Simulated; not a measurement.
# C2H3AuFN: results and run times by method

C2H3AuFN has 8 atoms, and is taken here as neutral and with spin multiplicity 3, which need not be its ground state. A run at the PBE0-D4/def2-TZVP level (182 basis functions) needed 32 s, on 4 threads of an Arm Neoverse V2. Every run below took under a minute.

Neighbour distances include: Au–F 1.92 Å, Au–N 1.94 Å, C–N 1.15 Å, C–C 1.45 Å. Single points, computed with an electronic-structure code. Settings: def2-TZVP (182 functions); unrestricted; no search from other starts; core potential. Each one ran with 4 threads of an Arm Neoverse V2.

| Method | Energy (hartree) | Wall time | Notes |
| --- | --- | --- | --- |
| PBE-D4 | −368.06944 | 11 s | started from an earlier run |
| r²SCAN-D4 | −368.21880 | 31 s | started from an earlier run |
| PBE0-D4 | −368.00729 | 32 s |  |

No ratio to PBE-D4 is drawn for r²SCAN-D4 or PBE0-D4, because of different settings or a start from an earlier run.

The PBE0-D4 run was launched with `dft run in.yaml --threads 4 --pin off --events-out ev --progress --plain --max-ram 3916MiB`.

Each time is the wall time of a single run on a shared host, where other jobs can slow it. The program was a development build of December 2026, and later builds may differ in speed. The results hold for the settings shown, and need not be converged.
